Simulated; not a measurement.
# Timings for Y3ScO6: PBE, r²SCAN and more

The system is a crystal of composition Y3ScO6. A run at the r²SCAN level (10 atoms, 6×6×6 k mesh) finished in 91 s, on 4 threads of an Arm Neoverse V2. Every run below took under five minutes.

Cell: 10 atoms, space group R3m, edges of 12.290 Å, angles of 17°, 13.85 Å³ per atom. Single points with forces and stress, computed with an electronic-structure code. Settings: a 6×6×6 k mesh; no spin polarisation. Each run used 4 threads of an Arm Neoverse V2.
- PBE (plane waves to 420 eV with PAW): 6.3 s; gap 2.98 eV, pressure 0.0 GPa, largest force 0.002 eV/Å
- PBEsol (plane waves to 420 eV with PAW; also bands on a path, DOS, Bader charges, populations and fields on a grid): 67 s; gap 2.93 eV, pressure −5.1 GPa, largest force 0.129 eV/Å
- r²SCAN (plane waves to 500 eV with PAW; also bands on a path, DOS, Bader charges, populations and fields on a grid): 91 s; gap 3.39 eV, pressure −2.4 GPa, largest force 0.063 eV/Å

No ratio to PBE is drawn for r²SCAN, since the runs differ in settings.

The r²SCAN run was launched with `dft run input.yaml --threads 4 --pin off --max-ram 8192MiB --backend cpu --events-out ev --progress --plain --runs-dir out`.

Each time is the wall time of a single run on a host shared with other jobs, which makes it rough. The times of the program are those of a development build of December 2026. Gaps are read on the k mesh, which can miss the band edges. The results hold for the settings shown, and need not be converged.
